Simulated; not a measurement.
# The cost of calculations on C3H2LiN

C3H2LiN has 7 atoms, and is taken here as neutral and with spin multiplicity 1. A run at the r²SCAN-D4/def2-SVP level (75 basis functions) finished in 3.0 s, on 1 thread of an Arm Neoverse N1. Every run below took under ten seconds.

Neighbour distances include: C–N 1.30 to 1.34 Å, C–C 1.20 Å, Li–N 1.94 Å, Li–C 1.90 Å. Single points, computed with an electronic-structure code. Each one ran with 1 thread of an Arm Neoverse N1.

| Method | Basis | Energy (hartree) | Wall time | Notes |
| --- | --- | --- | --- | --- |
| r²SCAN-D4 | def2-SVP (75 functions) | −177.43922 | 3.0 s | no search from other starts |
| HF | STO-3G (27 functions) | −174.31823 | 0.22 s |  |

No cost ratio is given, since the runs differ in settings.

The r²SCAN-D4/def2-SVP run was launched with `dft run input.yaml --threads 1 --pin off --max-ram 2610MiB --events-out events.jsonl --progress --plain --runs-dir runs`.

Each time is the wall time of a single run on a shared host, where other jobs can slow it. The program was a development build of December 2026, and later builds may differ in speed. Unless noted, its times include a search for a lower state from other starts. The results hold for the settings shown, and need not be converged.
